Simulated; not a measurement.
# CH2BO at 6 levels of theory: results, times and hardware

CH2BO has 5 atoms, and is taken here as neutral and with spin multiplicity 2. A run at the CCSD(T)/def2-TZVPP level (121 basis functions) needed 18 s, on 2 threads of an Arm Neoverse V2. Every run below took under a minute.

Neighbour distances include: C–O 1.42 Å, B–O 1.40 Å, B–C 1.42 Å, C–H 1.07 Å. Single points, run with an electronic-structure code. Settings: def2-TZVPP (121 functions); unrestricted. Hardware for each run: 2 threads of an Arm Neoverse V2.
- PBE-D4: 1.1 s; energy −139.18548 hartree
- r²SCAN-D4: 2.4 s; energy −139.27836 hartree
- B3LYP-D4: 1.4 s; energy −139.36353 hartree
- PBE0-D4: 1.4 s; energy −139.19052 hartree
- ωB97M-V: 4.6 s; energy −139.30276 hartree
- CCSD(T) (3 frozen orbitals): 18 s; energy −139.06480 hartree, correlation energy −0.50484 hartree

No ratio to PBE-D4 is drawn for the higher levels, because of different settings or searches for a lower state.

The CCSD(T) run was launched with `dft run in.yaml --threads 2 --pin off --events-out ev --progress --plain --max-ram 4352MiB`.

Each time is the wall time of a single run on a shared host, where other jobs can slow it. The program was a development build of December 2026, and later builds may differ in speed. Unless noted, its times include a search for a lower state from other starts. Results belong to these settings; their convergence is not shown here.
